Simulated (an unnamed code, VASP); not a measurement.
# The cost of calculations on CrIn2N2

The system is a crystal of composition CrIn2N2. A run at the r²SCAN level (5 atoms, 12×12×12 k mesh) needed 5.5 min in the unnamed code, on 1 thread of an Intel Xeon at 2.5 GHz (Skylake/Cascade Lake).

Starting cell: 5 atoms, space group I4/mmm, edges of 6.132 Å, angles of 146.2°, 146.2° and 48.5°, 14.19 Å³ per atom. Relaxation of cell and atoms, run with VASP 6.6.1. Further output: populations. Settings: plane waves to 600 eV with PAW (Cr_pv, In_d, N); a 5×5×5 k mesh; spin-polarised; PBE. Result: relaxed volume 16.31 Å³/atom, no gap.

Another cell: 5 atoms, space group I4/mmm, edges of 5.905 Å, angles of 141.6°, 141.6° and 55.4°, 15.75 Å³ per atom. Single point with forces, stress and populations, run with the unnamed code. Settings: plane waves to 500 eV with PAW; a 12×12×12 k mesh; spin-polarised. r²SCAN took 5.5 min on 1 thread of an Intel Xeon at 2.5 GHz (Skylake/Cascade Lake). Result: no gap, pressure −1.6 GPa, largest force 0.343 eV/Å, net moment 2.32 μB.

The r²SCAN run was launched with `dft run input.yaml --threads 1 --pin off --max-ram 2560MiB --backend cpu --events-out ev --progress --plain --runs-dir out`.

Each time is the wall time of a single run on a host shared with other jobs, which makes it rough. The unnamed code was a development build of December 2026, and later builds may differ in speed. With spin, its times can include a search for a lower state. The 5×5×5 mesh is coarse, and a denser one would cost more. Some runs may not have reached the lowest state. The results hold for the settings shown, and need not be converged.
